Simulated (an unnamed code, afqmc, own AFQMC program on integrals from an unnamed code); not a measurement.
# WNCl at 11 levels of theory: results, times and hardware

WNCl has 3 atoms, and is taken here as neutral and with spin multiplicity 3, which need not be its ground state. A run at the CCSD(T)/def2-QZVPP level (208 basis functions) took 35 s in the unnamed code, on one NVIDIA H100 GPU and 1 thread of an AMD EPYC 7R13 (Zen 3).

Neighbour distances: W–Cl 2.29 Å, W–N 1.75 Å. Single points, computed with the unnamed code. Settings: unrestricted; core potential.

| Method | Basis | Energy (hartree) | Correlation energy (hartree) | Wall time | Hardware | Notes |
| --- | --- | --- | --- | --- | --- | --- |
| PBE | def2-SVP (64 functions) | −581.58893 | – | 14 s | 1 thread, AMD EPYC 7R13 (Zen 3) |  |
| r²SCAN | def2-SVP (64 functions) | −581.77220 | – | 41 s | 1 thread, AMD EPYC 7R13 (Zen 3) |  |
| HF | def2-SVP (64 functions) | −580.14040 | – | 9.0 s | 1 thread, AMD EPYC 7R13 (Zen 3) |  |
| B3LYP | def2-SVP (64 functions) | −581.82272 | – | 10 s | 1 thread, AMD EPYC 7R13 (Zen 3) |  |
| PBE0 | def2-SVP (64 functions) | −581.56283 | – | 17 s | 1 thread, AMD EPYC 7R13 (Zen 3) |  |
| ωB97M-V | def2-SVP (64 functions) | −581.65012 | – | 23 s | 1 thread, AMD EPYC 7R13 (Zen 3) |  |
| B2PLYP | def2-SVP (64 functions) | −581.38591 | – | 27 s | 1 thread, AMD EPYC 7R13 (Zen 3) | 10 frozen orbitals |
| RPA@PBE | def2-SVP (64 functions) | −580.74379 | −0.69906 | 15 s | 1 thread, AMD EPYC 7R13 (Zen 3) | 10 frozen orbitals |
| CCSD(T) | def2-SVP (64 functions) | −580.57233 | −0.43193 | 66 s | 1 thread, AMD EPYC 7R13 (Zen 3) | 10 frozen orbitals |
| CCSD(T) | def2-QZVPP (208 functions) | −581.00202 | −0.60234 | 35 s | 1 × NVIDIA H100 + 1 thread, AMD EPYC 7R13 (Zen 3) | 10 frozen orbitals |
| CCSDT(Q) | def2-SVP (64 functions) | −580.58089 | −0.44048 | 23 s | 1 × NVIDIA H100 + 2 threads, AMD EPYC 7R13 (Zen 3) | 10 frozen orbitals |

No ratio to PBE/def2-SVP is drawn for the higher levels, because of different hardware or settings or searches for a lower state. ⟨S²⟩ of the unrestricted determinant reaches 3.47, against 2.00 for a pure spin state. CCSDT(Q)/def2-SVP lies 8.56 millihartree below CCSD(T)/def2-SVP. The T1 diagnostic reaches 0.098, so coupled cluster is less dependable here than usual.

The geometry is the same as above. Single point, computed with afqmc (an in-house AFQMC program). Settings: def2-SVP (64 functions); unrestricted; 18 correlated electrons; integrals made beforehand. AFQMC/CISD (phaseless, with the CISD trial state; statistical error 0.41 millihartree) result: energy −580.57822 hartree.

The CCSD(T)/def2-QZVPP run was launched with `dft run in.yaml --threads 1 --pin off --events-out ev --progress --plain --max-ram 16896MiB --backend cuda --devices 0, --max-vram 18GiB`.

Each time is the wall time of a single run on a shared host, where other jobs can slow it. Other jobs may have used the GPU too. The unnamed code was a development build of December 2026, and later builds may differ in speed. Unless noted, its times include a search for a lower state from other starts. The results hold for the settings shown, and need not be converged.
